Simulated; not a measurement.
# Zr3O5 at 3 levels of theory: results, times and hardware

Zr3O5 has 8 atoms, and is taken here with a charge of −1 and with spin multiplicity 2. A run at the PBE0-D4/def2-TZVPD level (320 basis functions) took 2.1 min, on 4 threads of an Intel Xeon at 2.5 GHz. Every run below took under five minutes.

Neighbour distances: Zr–Zr 3.09 to 3.26 Å, Zr–O 1.76 to 2.10 Å. Single points, computed with an electronic-structure code. Settings: def2-TZVPD (320 functions); unrestricted; no search from other starts; core potential. Hardware for each run: 4 threads of an Intel Xeon at 2.5 GHz.
- PBE-D4 (started from an earlier run): 47 s; energy −517.61932 hartree
- r²SCAN-D4 (started from an earlier run): 1.9 min; energy −517.82619 hartree
- PBE0-D4: 2.1 min; energy −517.48291 hartree

No ratio to PBE-D4 is drawn for r²SCAN-D4 or PBE0-D4, because of different settings or a start from an earlier run. The highest filled level lies above zero in at least one run, where the extra charge is then held only by the finite basis.

The PBE0-D4 run was launched with `dft run in.yaml --threads 4 --pin off --events-out ev --progress --plain --max-ram 8704MiB`.

Each time is the wall time of a single run on a shared host, where other jobs can slow it. The program was a development build of December 2026, and later builds may differ in speed. The results hold for the settings shown, and need not be converged.
